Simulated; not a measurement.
# How long does CCSD(T) take for BH2F3?

BH2F3 has 6 atoms, and is taken here as neutral and with spin multiplicity 1. A run at the CCSD(T)/def2-TZVPP level (152 basis functions) took 32 s, on 2 threads of an Arm Neoverse V1.

Neighbour distances: B–F 1.31 Å, H–H 0.75 Å. No bond of normal length joins BF3 and H2, which come within 2.81 Å. Single points, run with an electronic-structure code. Each one ran with 2 threads of an Arm Neoverse V1.

| Method | Basis | Energy (hartree) | Correlation energy (hartree) | HOMO–LUMO gap (eV) | Wall time | Notes |
| --- | --- | --- | --- | --- | --- | --- |
| LDA | def2-TZVPP (152 functions) | −323.67904 | – | – | 0.65 s |  |
| PBE-D4 | def2-TZVPP (152 functions) | −325.55411 | – | – | 1.1 s |  |
| B97M-V | def2-TZVPP (152 functions) | −325.78710 | – | – | 6.0 s |  |
| r²SCAN-D4 | def2-TZVPP (152 functions) | −325.74574 | – | – | 2.1 s |  |
| B3LYP-D4 | def2-TZVPP (152 functions) | −325.89776 | – | – | 1.4 s |  |
| PBE0-D4 | def2-TZVPP (152 functions) | −325.56088 | – | 12.84 | 1.6 s |  |
| ωB97M-V | def2-TZVPP (152 functions) | −325.79724 | – | – | 4.7 s |  |
| PBE-QIDH | def2-TZVPP (152 functions) | −325.52730 | – | – | 2.5 s | 4 frozen orbitals |
| MP2 | def2-QZVPP (288 functions) | −325.43894 | −0.94690 | – | 7.0 s | 4 frozen orbitals |
| RPA@PBE | def2-TZVPP (152 functions) | −325.74341 | −1.31439 | – | 2.7 s | 4 frozen orbitals |
| CCSD(T) | def2-TZVPP (152 functions) | −325.37646 | −0.89964 | – | 32 s | 4 frozen orbitals |

At the same numerical settings on the same kind of machine, PBE-QIDH/def2-TZVPP took about 2.2 times as long as PBE-D4/def2-TZVPP, RPA@PBE/def2-TZVPP about 2.3 times and CCSD(T)/def2-TZVPP about 27 times. No ratio to PBE-D4/def2-TZVPP is drawn for MP2/def2-QZVPP, since the runs differ in settings.

The CCSD(T)/def2-TZVPP run was launched with `dft run in.yaml --threads 2 --pin off --events-out ev --progress --plain --max-ram 4352MiB`.

Each time is the wall time of a single run on a host shared with other jobs, which makes it rough. The program was a development build of December 2026, and later builds may differ in speed. Unless noted, its times include a search for a lower state from other starts. The results hold for the settings shown, and need not be converged.
